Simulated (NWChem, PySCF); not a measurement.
# CH4ClSi at 5 levels of theory: results, times and hardware

CH4ClSi (SMILES [SiH2]CCl) has 7 atoms, and is taken here as neutral and with spin multiplicity 2.

Neighbour distances: C–Cl 1.79 Å, Si–C 1.91 Å, Si–H 1.45 to 1.46 Å, C–H 1.09 Å. Single points, run with NWChem 7.3.0. Settings: unrestricted.

| Method | Basis | Energy (hartree) | Correlation energy (hartree) | Dipole (D) | Wall time | Hardware | Notes |
| --- | --- | --- | --- | --- | --- | --- | --- |
| TPSS | aug-cc-pVDZ (113 functions) | −790.20903 | – | 1.79 | 1.8 min | 1 thread, Intel Xeon Platinum 8488C (Sapphire Rapids) | also forces |
| HF | def2-SVP (70 functions) | −788.31305 | – | 1.93 | 10 s | 1 thread, Intel Xeon Platinum 8375C (Ice Lake) | also forces |
| PBE0 | def2-SVP (70 functions) | −789.55261 | – | 1.68 | 38 s | 1 thread, Intel Xeon Platinum 8375C (Ice Lake) | also forces |
| CCSD(T) | 6-31G (43 functions) | −788.68137 | −0.21288 | – | 14 s | 1 thread, Intel Xeon Platinum 8488C (Sapphire Rapids) | 11 frozen orbitals |

No ratio to TPSS/aug-cc-pVDZ is drawn for PBE0/def2-SVP or CCSD(T)/6-31G, since the runs differ in hardware or settings.

The geometry is the same as above. Single point, computed with PySCF 2.14.0. Settings: cc-pVTZ (154 functions); unrestricted; density fitting with aug-cc-pvtz-jkfit. B2GP-PLYP (11 frozen orbitals) result: energy −789.80380 hartree.

The B2GP-PLYP/cc-pVTZ run was launched with `OMP_NUM_THREADS=1 python job.py`.

Each time is the wall time of a single run on a host shared with other jobs, which makes it rough. Results belong to these settings; their convergence is not shown here.
